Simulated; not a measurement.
# C2H6BFS: results and run times by method

C2H6BFS has 11 atoms, and is taken here as neutral and with spin multiplicity 1. A run at the CCSD(T)/def2-TZVPP level (250 basis functions) took 2.3 min, on 4 threads of an Arm Neoverse V1. Every run below took under five minutes.

Neighbour distances include: C–S 1.93 Å, B–S 2.07 Å, C–F 1.36 Å, C–C 1.49 Å. Single points, run with an electronic-structure code. Hardware for each run: 4 threads of an Arm Neoverse V1.

| Method | Basis | Energy (hartree) | Correlation energy (hartree) | HOMO–LUMO gap (eV) | Dipole (D) | Wall time | Notes |
| --- | --- | --- | --- | --- | --- | --- | --- |
| PBE-D4 | def2-TZVPP (250 functions) | −602.37697 | – | 5.31 | 1.63 | 2.5 s | also forces |
| r²SCAN-D4 | def2-TZVPP (250 functions) | −602.65509 | – | 5.85 | 1.59 | 4.7 s | also forces |
| PBE0-D4 | def2-TZVPP (250 functions) | −602.42607 | – | 7.65 | – | 2.8 s |  |
| ωB97M-V | def2-TZVPP (250 functions) | −602.67981 | – | 11.88 | 1.59 | 11 s | also forces |
| ωB97X-V | def2-TZVPP (250 functions) | −602.66444 | – | 12.18 | – | 7.5 s |  |
| B2PLYP | def2-TZVPP (250 functions) | −602.50060 | – | – | – | 5.5 s | 9 frozen orbitals |
| MP2 | def2-QZVPP (478 functions) | −601.92263 | −0.95430 | – | – | 21 s | 9 frozen orbitals |
| CCSD(T) | def2-TZVPP (250 functions) | −601.91705 | −0.96898 | – | – | 2.3 min | 9 frozen orbitals |

At the same numerical settings on the same kind of machine, r²SCAN-D4/def2-TZVPP took about 1.9 times as long as PBE-D4/def2-TZVPP, and ωB97M-V/def2-TZVPP about 4.2 times. No ratio to PBE-D4/def2-TZVPP is drawn for the other higher levels, since the runs differ in settings.

The CCSD(T)/def2-TZVPP run was launched with `dft run in.yaml --threads 4 --pin off --events-out ev --progress --plain --max-ram 10444MiB`.

Each time is the wall time of a single run on a shared host, where other jobs can slow it. The program was a development build of December 2026, and later builds may differ in speed. Unless noted, its times include a search for a lower state from other starts. The results hold for the settings shown, and need not be converged.
